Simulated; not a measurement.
# C2H6AlNSi: results and run times by method

C2H6AlNSi (SMILES NC1=[CH][AlH][SiH2]1) has 11 atoms, and is taken here as neutral and with spin multiplicity 1. A run at the CCSD(T)/def2-TZVPP level (261 basis functions) took 89 s, on 4 threads of an Arm Neoverse V2.

Neighbour distances include: Al–Si 2.41 Å, Si–C 1.91 Å, Al–C 1.90 Å, C–N 1.35 Å. Single points, computed with an electronic-structure code. Hardware for each run: 4 threads of an Arm Neoverse V2.

| Method | Basis | Energy (hartree) | Correlation energy (hartree) | HOMO–LUMO gap (eV) | Dipole (D) | Wall time | Notes |
| --- | --- | --- | --- | --- | --- | --- | --- |
| PBE-D4 | def2-TZVPP (261 functions) | −666.08123 | – | 3.53 | 2.54 | 2.1 s | also forces |
| r²SCAN-D4 | def2-TZVPP (261 functions) | −666.39883 | – | 3.94 | 2.47 | 4.3 s | also forces |
| PBE0-D4 | def2-TZVPP (261 functions) | −666.14157 | – | 5.25 | – | 2.7 s |  |
| ωB97M-V | def2-TZVPP (261 functions) | −666.42909 | – | 8.93 | 2.05 | 10 s | also forces |
| ωB97X-V | def2-TZVPP (261 functions) | −666.40002 | – | 9.24 | – | 7.0 s |  |
| B2PLYP | def2-TZVPP (261 functions) | −666.17232 | – | – | – | 4.8 s | 13 frozen orbitals |
| MP2 | def2-QZVPP (491 functions) | −665.35133 | −0.77207 | – | – | 18 s | 13 frozen orbitals |
| CCSD(T) | def2-TZVPP (261 functions) | −665.35889 | −0.80124 | – | – | 89 s | 13 frozen orbitals |

With matching settings and hardware, r²SCAN-D4/def2-TZVPP took about 2.0 times as long as PBE-D4/def2-TZVPP, and ωB97M-V/def2-TZVPP about 4.7 times. No ratio to PBE-D4/def2-TZVPP is drawn for the other higher levels, since the runs differ in settings.

The CCSD(T)/def2-TZVPP run was launched with `dft run in.yaml --threads 4 --pin off --events-out ev --progress --plain --max-ram 10444MiB`.

Each time is the wall time of a single run on a shared host, where other jobs can slow it. The program was a development build of December 2026, and later builds may differ in speed. Unless noted, its times include a search for a lower state from other starts. Results belong to these settings; their convergence is not shown here.
